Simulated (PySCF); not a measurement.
# What BLYP and PBE0 cost for C6H9Br

C6H9Br (SMILES BrC12CCCC1C2) has 16 atoms, and is taken here as neutral and with spin multiplicity 1. An NMR calculation at the PBE0/pcSseg-1 level (188 basis functions) took 29 s in PySCF, on 1 thread of an Arm Neoverse V2. Every run below took under a minute.

Neighbour distances: C–Br 1.93 Å, C–C 1.49 to 1.54 Å, C–H 1.08 to 1.09 Å. NMR calculations, computed with PySCF 2.14.0 (with in-house routines). Settings: density fitting. Each run used 1 thread of an Arm Neoverse V2.
- BLYP (pcSseg-1, 188 functions): 34 s; mean C shielding 141.1 ppm, mean H shielding 30.15 ppm, HOMO–LUMO gap 5.14 eV
- PBE0 (pcSseg-1, 188 functions; also field gradients): 29 s; mean C shielding 153.2 ppm, mean H shielding 30.09 ppm, HOMO–LUMO gap 7.44 eV
- ωB97X-D (6-311G**, 206 functions; also field gradients): 42 s; mean C shielding 156.8 ppm, mean H shielding 30.59 ppm, HOMO–LUMO gap 11.04 eV

No ratio to BLYP/pcSseg-1 is drawn for PBE0/pcSseg-1 or ωB97X-D/6-311G**, since the runs differ in settings.

Each time is the wall time of a single run on a host shared with other jobs, which makes it rough. The results hold for the settings shown, and need not be converged.
